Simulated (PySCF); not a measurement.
How long does PBE0 take for C4H8GeO?

C4H8GeO (SMILES CC#[C][GeH2][O]C) has 14 atoms, and is taken here as neutral and with spin multiplicity 1. An NMR calculation at the PBE0/pcSseg-1 level (166 basis functions) finished in 16 s in PySCF, on 1 thread of an Arm Neoverse V2. Every run below took under five minutes.

Neighbour distances include: Ge–O 1.78 Å, Ge–C 1.90 Å, C–O 1.40 Å, C–C 1.22 to 1.45 Å. NMR calculations, computed with PySCF 2.14.0 (with in-house routines). Settings: density fitting. Each run used 1 thread of an Arm Neoverse V2.

Method   Basis                     Mean C shielding (ppm)  Mean H shielding (ppm)  HOMO–LUMO gap (eV)  Wall time  Notes
PBE0     pcSseg-1 (166 functions)  120.6                   27.82                   7.61                16 s       continuum solvent, chloroform
ωB97X-D  pcSseg-2 (355 functions)  119.0                   28.07                   11.05               84 s

No cost ratio is given, since the runs differ in settings.

Times are wall-clock times, each measured once on a shared host, where other jobs can slow it. Results belong to these settings; their convergence is not shown here.
